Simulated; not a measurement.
The cost of calculations on C4H8F2Si

C4H8F2Si (SMILES C=C(C)C[SiH](F)F) has 15 atoms, and is taken here as neutral and with spin multiplicity 3, which need not be its ground state. A run at the CCSD(T)/def2-SVP level (142 basis functions) finished in 2.5 min, on 4 threads of an Arm Neoverse V1. Every run below took under five minutes.

Neighbour distances include: Si–F 1.62 Å, Si–C 1.86 Å, C–C 1.46 to 1.50 Å, Si–H 1.48 Å. Single points, run with an electronic-structure code. Settings: unrestricted. Hardware for each run: 4 threads of an Arm Neoverse V1.

Method   Basis                       Energy (hartree)  Correlation energy (hartree)  Wall time  Notes
MP2      def2-TZVPP (340 functions)  −645.41017        −1.24803                      17 s       11 frozen orbitals
CCSD(T)  def2-SVP (142 functions)    −644.69335        −1.06969                      2.5 min    11 frozen orbitals

No cost ratio is given, since the runs differ in settings.

The CCSD(T)/def2-SVP run was launched with:
    dft run input.yaml --threads 4 --pin off --max-ram 7830MiB --events-out events.jsonl --progress --plain --runs-dir runs

Times are wall-clock times, each measured once on a shared host, where other jobs can slow it. The times of the program are those of a development build of December 2026. Unless noted, its times include a search for a lower state from other starts. The results hold for the settings shown, and need not be converged.
